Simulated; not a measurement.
# How long does CCSD(T) take for C3H3BBe?

C3H3BBe (SMILES [BeH][CH]=BC#C) has 8 atoms, and is taken here as neutral and with spin multiplicity 1. A run at the CCSD(T)/def2-TZVP level (161 basis functions) took 46 s, on 2 threads of an Intel Xeon at 2.5 GHz (Skylake/Cascade Lake).

Neighbour distances include: C–C 1.21 Å, B–C 1.38 to 1.47 Å, Be–C 1.68 Å, C–H 1.05 to 1.08 Å. Single points, computed with an electronic-structure code. Each run used 2 threads of an Intel Xeon at 2.5 GHz (Skylake/Cascade Lake).
- r²SCAN-D4 (def2-SVP, 80 functions; no search from other starts): 1.8 s; energy −155.38287 hartree, HOMO–LUMO gap 3.26 eV
- HF (STO-3G, 28 functions): 0.29 s; energy −152.62513 hartree

No ratio is drawn from the two times, since the runs differ in settings.

Another geometry was used too. Neighbour distances include: C–C 1.22 Å, B–C 1.38 to 1.48 Å, Be–C 1.66 Å, C–H 1.08 to 1.09 Å. Single point, computed with an electronic-structure code. Settings: def2-TZVP (161 functions). CCSD(T) (4 frozen orbitals) took 46 s on 2 threads of an Intel Xeon at 2.5 GHz (Skylake/Cascade Lake). Result: energy −155.29338 hartree, correlation energy −0.67322 hartree.

The CCSD(T)/def2-TZVP run was launched with `dft run input.yaml --threads 2 --pin off --max-ram 4350MiB --events-out events.jsonl --progress --plain --runs-dir runs`.

Times are wall-clock times, each measured once on a shared host, where other jobs can slow it. The program was a development build of December 2026, and later builds may differ in speed. Unless noted, its times include a search for a lower state from other starts. The results hold for the settings shown, and need not be converged.
